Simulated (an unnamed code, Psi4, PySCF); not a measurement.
# C2ClF3: results and run times by method

C2ClF3 (SMILES FC(F)=C(F)Cl) has 6 atoms, and is taken here as neutral and with spin multiplicity 1. A run at the CCSD(T)/cc-pVDZ level (88 basis functions) needed 33 s in the unnamed code, on 1 thread of an Arm Neoverse V1.

Neighbour distances: C–Cl 1.69 Å, C–F 1.31 to 1.32 Å, C–C 1.32 Å. Single points, computed with the unnamed code. Settings: cc-pVDZ (88 functions). Each run used 1 thread of an Arm Neoverse V1.

| Method | Energy (hartree) | Correlation energy (hartree) | HOMO–LUMO gap (eV) | Wall time | Notes |
| --- | --- | --- | --- | --- | --- |
| SVWN5 | −831.85451 | – | 5.33 | 4.2 s |  |
| revPBE | −835.70140 | – | 5.43 | 6.3 s |  |
| r²SCAN | −835.71192 | – | 5.88 | 14 s |  |
| HF | −833.50487 | – | 15.13 | 2.9 s |  |
| B3LYP | −835.91114 | – | 7.28 | 7.5 s |  |
| HSE06 | −835.36383 | – | 7.00 | 8.4 s |  |
| PBE0 | −835.38626 | – | 7.79 | 7.5 s |  |
| PBE-QIDH | −835.14384 | – | – | 12 s | 10 frozen orbitals |
| MP2 | −834.44672 | −0.94186 | – | 3.9 s | 10 frozen orbitals |
| RPA@PBE | −834.83903 | −1.39068 | – | 11 s | 10 frozen orbitals |
| CCSD(T) | −834.49535 | −0.99048 | – | 33 s | 10 frozen orbitals |

With matching settings and hardware, PBE-QIDH took about 2.8 times as long as SVWN5, MP2 about as long and RPA@PBE about 2.5 times. No ratio to SVWN5 is drawn for CCSD(T), since the runs differ in settings. MP2 gives 95 % of the correlation energy of CCSD(T).

The geometry is the same as above. Single points, computed with Psi4 1.11. Settings: cc-pVDZ (88 functions).

| Method | Energy (hartree) | Correlation energy (hartree) | HOMO–LUMO gap (eV) | Dipole (D) | Hardware | Notes |
| --- | --- | --- | --- | --- | --- | --- |
| PBE | −835.35013 | – | 5.41 | 0.28 | 1 thread, Intel Xeon 6975P-C (Granite Rapids) |  |
| r²SCAN | −835.71186 | – | 5.88 | 0.31 | 1 thread, Intel Xeon 6975P-C (Granite Rapids) |  |
| HF | −833.50487 | – | 15.13 | 0.53 | 1 thread, Intel Xeon Platinum 8259CL (Cascade Lake) | also forces |
| B3LYP | −835.91114 | – | 7.28 | 0.34 | 1 thread, Intel Xeon 6975P-C (Granite Rapids) |  |
| B2PLYP | −835.46322 | – | – | – | 1 thread, Intel Xeon Platinum 8259CL (Cascade Lake) | 10 frozen orbitals; density fitting for correlation |
| MP2 | −834.44672 | −0.94186 | – | – | 1 thread, Intel Xeon Platinum 8259CL (Cascade Lake) | 10 frozen orbitals |
| MP3 | −834.46063 | −0.95577 | – | – | 1 thread, Intel Xeon Platinum 8259CL (Cascade Lake) | 10 frozen orbitals |
| CCSD | −834.47082 | −0.96596 | – | – | 1 thread, Intel Xeon Platinum 8259CL (Cascade Lake) | 10 frozen orbitals |

MP2 gives 98 % of the correlation energy of CCSD.

The geometry is the same as above. Single points, run with PySCF 2.14.0. Hardware for each run: 1 thread of an Arm Neoverse V1.

| Method | Basis | Energy (hartree) | Correlation energy (hartree) | HOMO–LUMO gap (eV) | Dipole (D) | Notes |
| --- | --- | --- | --- | --- | --- | --- |
| BP86 | cc-pVDZ (88 functions) | −835.94474 | – | 5.41 | 0.28 | also forces |
| HF | def2-SVP (88 functions) | −833.03436 | – | 15.08 | 0.62 | also forces |
| PBE0 | def2-SVP (88 functions) | −834.92940 | – | 7.78 | 0.43 | also forces |
| CCSD(T) | def2-SVP (88 functions) | −834.01725 | −0.98289 | – | – | 10 frozen orbitals |

The CCSD(T)/cc-pVDZ run was launched with `dft run in.yaml --threads 1 --pin off --max-ram 3480MiB --events-out events.jsonl --progress --plain --runs-dir runs`.

Times are wall-clock times, each measured once on a shared host, where other jobs can slow it. The unnamed code was a development build of December 2026, and later builds may differ in speed. Unless noted, its times include a search for a lower state from other starts. The results hold for the settings shown, and need not be converged.
